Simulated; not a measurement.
# Sr8Te8: results and run times by method

The system is a slab of composition Sr8Te8. A run at the HSE06 level (16 atoms, 4×4×1 k mesh) took 20 min, on 4 threads of an Intel Xeon Platinum 8259CL (Cascade Lake).

Cell: 16 atoms, edges of 4.751, 6.719 and 30.629 Å, angles of 90°. Single points, run with an electronic-structure code. Settings: plane waves to 420 eV with PAW (an earlier set); no spin polarisation. Each one ran with 4 threads of an Intel Xeon Platinum 8259CL (Cascade Lake).

| Method | k mesh | Gap (eV) | Largest force (eV/Å) | Wall time | Notes |
| --- | --- | --- | --- | --- | --- |
| PBE | 10×6×1 | 1.55 | 0.007 | 2.1 min | also forces and fields on a grid |
| HSE06 | 4×4×1 | 2.26 | – | 20 min |  |

No cost ratio is given, since the runs differ in settings.

Another structure of this composition, at the start: 16 atoms, edges of 4.715, 6.668 and 30.501 Å, angles of 90°. Relaxation of the atoms, computed with an electronic-structure code. Further output: fields on a grid. Settings: plane waves to 500 eV with PAW (an earlier set); an 8×6×1 k mesh; no spin polarisation. r²SCAN+rVV10 took 17 min on 4 threads of an Arm Neoverse V1. Result: gap 1.81 eV.

The HSE06 run was launched with `dft run input.yaml --threads 4 --pin off --max-ram 12288MiB --backend cpu --events-out ev --progress --plain --runs-dir out`.

Each time is the wall time of a single run on a shared host, where other jobs can slow it. The program was a development build of December 2026, and later builds may differ in speed. Gaps lie between the cell's highest filled and lowest empty level on the k mesh. The results hold for the settings shown, and need not be converged.
